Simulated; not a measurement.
# GeSiH4OCl2 at 8 levels of theory: results, times and hardware

GeSiH4OCl2 (SMILES Cl[SiH2][O][GeH2][Cl]) has 9 atoms, and is taken here as neutral and with spin multiplicity 1. A run at the CCSD(T)/def2-TZVPP level (261 basis functions) needed 5.3 min, on 4 threads of an Arm Neoverse V2. Every run below took under ten minutes.

Neighbour distances include: Ge–Cl 2.15 Å, Ge–O 1.77 Å, Si–Cl 2.06 Å, Si–O 1.63 Å. Single points, run with an electronic-structure code. Each run used 4 threads of an Arm Neoverse V2.

| Method | Basis | Energy (hartree) | Correlation energy (hartree) | HOMO–LUMO gap (eV) | Dipole (D) | Wall time | Notes |
| --- | --- | --- | --- | --- | --- | --- | --- |
| PBE-D4 | def2-TZVPP (261 functions) | −3363.83928 | – | 6.21 | 1.78 | 3.6 s | also forces |
| r²SCAN-D4 | def2-TZVPP (261 functions) | −3364.63409 | – | 6.91 | 1.86 | 8.0 s | also forces |
| PBE0-D4 | def2-TZVPP (261 functions) | −3364.00047 | – | 8.59 | – | 6.0 s |  |
| ωB97M-V | def2-TZVPP (261 functions) | −3364.55628 | – | 12.72 | 1.87 | 19 s | also forces |
| ωB97X-V | def2-TZVPP (261 functions) | −3364.36780 | – | 13.16 | – | 13 s |  |
| B2PLYP | def2-TZVPP (261 functions) | −3363.96745 | – | – | – | 8.5 s | 25 frozen orbitals |
| MP2 | def2-QZVPP (476 functions) | −3362.14120 | −1.31549 | – | – | 31 s | 25 frozen orbitals |
| CCSD(T) | def2-TZVPP (261 functions) | −3361.81838 | −1.07384 | – | – | 5.3 min | 25 frozen orbitals |

With matching settings and hardware, r²SCAN-D4/def2-TZVPP took about 2.2 times as long as PBE-D4/def2-TZVPP, and ωB97M-V/def2-TZVPP about 5.3 times. No ratio to PBE-D4/def2-TZVPP is drawn for the other higher levels, since the runs differ in settings.

The CCSD(T)/def2-TZVPP run was launched with `dft run in.yaml --threads 4 --pin off --events-out ev --progress --plain --max-ram 10444MiB`.

Times are wall-clock times, each measured once on a shared host, where other jobs can slow it. The program was a development build of December 2026, and later builds may differ in speed. Unless noted, its times include a search for a lower state from other starts. The results hold for the settings shown, and need not be converged.
